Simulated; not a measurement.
Timings for GaAl2H: PBE, RPA@PBE and more

GaAl2H has 4 atoms, and is taken here as neutral and with spin multiplicity 1. A run at the RPA@PBE/cc-pVTZ level (125 basis functions) finished in 67 s, on 1 thread of an AMD EPYC 7R13 (Zen 3).

Neighbour distances: Ga–Al 2.60 Å, Al–Al 2.58 Å, Al–H 1.87 Å. Single points, computed with an electronic-structure code. Settings: cc-pVTZ (125 functions); unrestricted. Each run used 1 thread of an AMD EPYC 7R13 (Zen 3).

Method   Energy (hartree)  Correlation energy (hartree)  Wall time  Notes
PBE      −2409.74317       –                             46 s
B97M-V   −2409.81314       –                             3.6 min
r²SCAN   −2410.23275       –                             2.6 min
HF       −2407.65355       –                             49 s
B3LYP    −2410.39123       –                             92 s
PBE0     −2409.81918       –                             62 s
ωB97M-V  −2410.15317       –                             3.0 min
B2PLYP   −2409.64482       –                             1.9 min    24 frozen orbitals
RPA@PBE  −2408.00293       −0.39970                      67 s       24 frozen orbitals

No ratio to PBE is drawn for the higher levels, because of searches for a lower state. ⟨S²⟩ of the unrestricted determinant reaches 1.33, against 0.00 for a pure spin state.

The RPA@PBE run was launched with:
    dft run in.yaml --threads 1 --pin off --events-out ev --progress --plain --max-ram 4096MiB --backend cpu

Each time is the wall time of a single run on a shared host, where other jobs can slow it. The times of the program are those of a development build of December 2026. Unless noted, its times include a search for a lower state from other starts. Results belong to these settings; their convergence is not shown here.
